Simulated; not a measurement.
# What HF and r²SCAN cost for C4H10Al

C4H10Al has 15 atoms, and is taken here with a charge of +1 and with spin multiplicity 1. A run at the r²SCAN-D4/def2-SVP level (124 basis functions) took 2.1 s, on 2 threads of an Arm Neoverse V2. Every run below took under ten seconds.

Neighbour distances: Al–C 2.31 Å, C–C 1.50 to 1.56 Å, Al–H 1.52 Å, C–H 1.08 to 1.10 Å. Single points, run with an electronic-structure code. Each one ran with 2 threads of an Arm Neoverse V2.
- r²SCAN-D4 (def2-SVP, 124 functions; no search from other starts): 2.1 s; energy −400.23880 hartree
- HF (STO-3G, 39 functions): 0.16 s; energy −394.24731 hartree

No ratio is drawn from the two times, since the runs differ in settings.

The r²SCAN-D4/def2-SVP run was launched with `dft run input.yaml --threads 2 --pin off --max-ram 4350MiB --events-out events.jsonl --progress --plain --runs-dir runs`.

Times are wall-clock times, each measured once on a host shared with other jobs, which makes it rough. The times of the program are those of a development build of December 2026. Unless noted, its times include a search for a lower state from other starts. Results belong to these settings; their convergence is not shown here.
